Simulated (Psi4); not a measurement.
# How long does MP3 take for CH5AlN?

CH5AlN (SMILES C=[N][AlH3-]) has 8 atoms, and is taken here with a charge of −1 and with spin multiplicity 3, which need not be its ground state. A run at the MP3/def2-SVPD level (104 basis functions) finished in 11 s in Psi4, on 1 thread of an Intel Xeon Platinum 8259CL (Cascade Lake).

Neighbour distances: Al–N 1.84 Å, C–N 1.23 Å, Al–H 1.62 Å, C–H 1.11 Å. Single points, run with Psi4 1.11. Settings: def2-SVPD (104 functions); unrestricted.

| Method | Energy (hartree) | Correlation energy (hartree) | Wall time | Hardware | Notes |
| --- | --- | --- | --- | --- | --- |
| ωB97M-V | −337.99838 | – | 2.8 min | 1 thread, AMD EPYC 9R45 (Zen 5) |  |
| DSD-PBEP86 | −337.58616 | – | 55 s | 1 thread, Intel Xeon Platinum 8259CL (Cascade Lake) | 7 frozen orbitals |
| MP3 | −337.33827 | −0.40856 | 11 s | 1 thread, Intel Xeon Platinum 8259CL (Cascade Lake) | 7 frozen orbitals |

On like hardware and at like settings, MP3 took about 0.20 times as long as DSD-PBEP86. A ratio under one can come from fewer iterations or a quieter host.

The MP3 run was launched with `psi4 -i calc.dat -o calc.out -n 1`.

Times are wall-clock times, each measured once on a shared host, where other jobs can slow it. The results hold for the settings shown, and need not be converged.
